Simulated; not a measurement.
# The cost of calculations on GaSiH3Te

GaSiH3Te has 6 atoms, and is taken here as neutral and with spin multiplicity 1. A run at the r²SCAN-D4/def2-SVP level (91 basis functions) finished in 1.6 s, on 2 threads of an Arm Neoverse V2. Every run below took under ten seconds.

Neighbour distances include: Ga–Te 2.99 Å, Si–Te 2.62 Å, Ga–Si 2.54 Å, Te–H 1.67 Å. No bond of normal length joins GaSiH2Te and H, which come within 1.81 Å. Single points, run with an electronic-structure code. Each one ran with 2 threads of an Arm Neoverse V2.

| Method | Basis | Energy (hartree) | Wall time | Notes |
| --- | --- | --- | --- | --- |
| r²SCAN-D4 | def2-SVP (91 functions) | −2483.88245 | 1.6 s | no search from other starts; core potential |
| HF | STO-3G (57 functions) | −8735.23597 | 2.1 s |  |

No ratio is drawn from the two times, since the runs differ in settings.

The r²SCAN-D4/def2-SVP run was launched with `dft run input.yaml --threads 2 --pin off --max-ram 4350MiB --events-out events.jsonl --progress --plain --runs-dir runs`.

Times are wall-clock times, each measured once on a shared host, where other jobs can slow it. The times of the program are those of a development build of December 2026. Unless noted, its times include a search for a lower state from other starts. Results belong to these settings; their convergence is not shown here.
